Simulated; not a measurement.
# What PBE and HSE06 cost for TiSe2

The system is a crystal of composition TiSe2. A run at the HSE06 level (3 atoms, 6×6×6 k mesh) finished in 1.7 min, on 2 threads of an Arm Neoverse V1. Every run below took under five minutes.

Cell: 3 atoms, space group R-3m, edges of 6.603 Å, angles of 31°, 22.61 Å³ per atom. Single points with forces and stress, run with an electronic-structure code. Settings: a 6×6×6 k mesh; no spin polarisation.
- PBE (plane waves to 420 eV with PAW): 1.7 s on 4 threads of an Arm Neoverse N1; no gap, pressure 1.7 GPa, largest force 0.183 eV/Å
- r²SCAN (plane waves to 500 eV with PAW): 4.0 s on 4 threads of an Arm Neoverse N1; no gap, pressure 0.9 GPa, largest force 0.004 eV/Å
- HSE06 (plane waves to 420 eV with PAW): 1.7 min on 2 threads of an Arm Neoverse V1; no gap, pressure 0.2 GPa, largest force 0.171 eV/Å

No ratio to PBE is drawn for r²SCAN or HSE06, since the runs differ in hardware or settings.

Starting cell: 3 atoms, space group R-3m, edges of 6.433 Å, angles of 31.4°, 21.34 Å³ per atom. Relaxation of cell and atoms, computed with an electronic-structure code. Settings: plane waves to 500 eV with PAW; an 8×8×8 k mesh; no spin polarisation. r²SCAN+rVV10 took 67 s on 2 threads of an Arm Neoverse V1. Result: relaxed volume 22.61 Å³/atom, no gap.

The HSE06 run was launched with `dft run input.yaml --threads 2 --pin off --max-ram 2211MiB --backend cpu --events-out ev --progress --plain --runs-dir out`.

Times are wall-clock times, each measured once on a host shared with other jobs, which makes it rough. The program was a development build of December 2026, and later builds may differ in speed. Results belong to these settings; their convergence is not shown here.
